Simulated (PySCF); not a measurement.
# How long does PBE0 take for C4H5NSe?

C4H5NSe (SMILES Cc1ccn[se]1) has 11 atoms, and is taken here as neutral and with spin multiplicity 1. An NMR calculation at the PBE0/pcSseg-1 level (151 basis functions) finished in 12 s in PySCF, on 1 thread of an Arm Neoverse V2. Every run below took under a minute.

Neighbour distances include: N–Se 1.78 Å, C–Se 1.87 Å, C–N 1.30 Å, C–C 1.37 to 1.49 Å. NMR calculations with field gradients, computed with PySCF 2.14.0 (with in-house routines). Settings: density fitting. Hardware for each run: 1 thread of an Arm Neoverse V2.

| Method | Basis | Mean C shielding (ppm) | Mean H shielding (ppm) | HOMO–LUMO gap (eV) | Wall time | Notes |
| --- | --- | --- | --- | --- | --- | --- |
| BP86 | 6-31G* (112 functions) | 80.9 | 27.71 | 4.41 | 16 s | also a triplet excitation |
| BHandHLYP | pcSseg-0 (80 functions) | 60.6 | 28.25 | 8.37 | 6.0 s | continuum solvent, acetonitrile |
| PBE0 | pcSseg-1 (151 functions) | 62.3 | 26.83 | 6.20 | 12 s |  |

No ratio to BP86/6-31G* is drawn for BHandHLYP/pcSseg-0 or PBE0/pcSseg-1, since the runs differ in settings.

Times are wall-clock times, each measured once on a host shared with other jobs, which makes it rough. The results hold for the settings shown, and need not be converged.
